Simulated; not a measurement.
# YbN: results and run times by method

The system is a crystal of composition YbN. A run at the r²SCAN level (2 atoms, 9×9×9 k mesh) needed 38 s, on 2 threads of an Arm Neoverse N1. Every run below took under a minute.

Cell: 2 atoms, space group R-3m, edges of 4.211 Å, angles of 34.3°, 10.56 Å³ per atom. Single points with forces and stress, computed with an electronic-structure code. Settings: spin-polarised.
- LDA+U (plane waves to 420 eV with PAW; 9×9×9 mesh; U = 7 eV on Yb; total moment held; also populations): 5.0 s on 2 threads of an Intel Xeon Platinum 8375C (Ice Lake); no gap, pressure 42.2 GPa
- PBE (plane waves to 420 eV with PAW; 12×12×12 mesh): 8.8 s on 2 threads of an Arm Neoverse V2; no gap, pressure 53.9 GPa
- r²SCAN (plane waves to 500 eV with PAW; 9×9×9 mesh; also populations): 38 s on 2 threads of an Arm Neoverse N1; no gap, pressure 48.3 GPa

No ratio to PBE is drawn for r²SCAN, since the runs differ in hardware and settings.

The r²SCAN run was launched with `dft run input.yaml --threads 2 --pin off --max-ram 3072MiB --backend cpu --events-out ev --progress --plain --runs-dir out`.

Times are wall-clock times, each measured once on a shared host, where other jobs can slow it. The program was a development build of December 2026, and later builds may differ in speed. With spin, its times can include a search for a lower state. Some runs may not have reached the lowest state. Results belong to these settings; their convergence is not shown here.
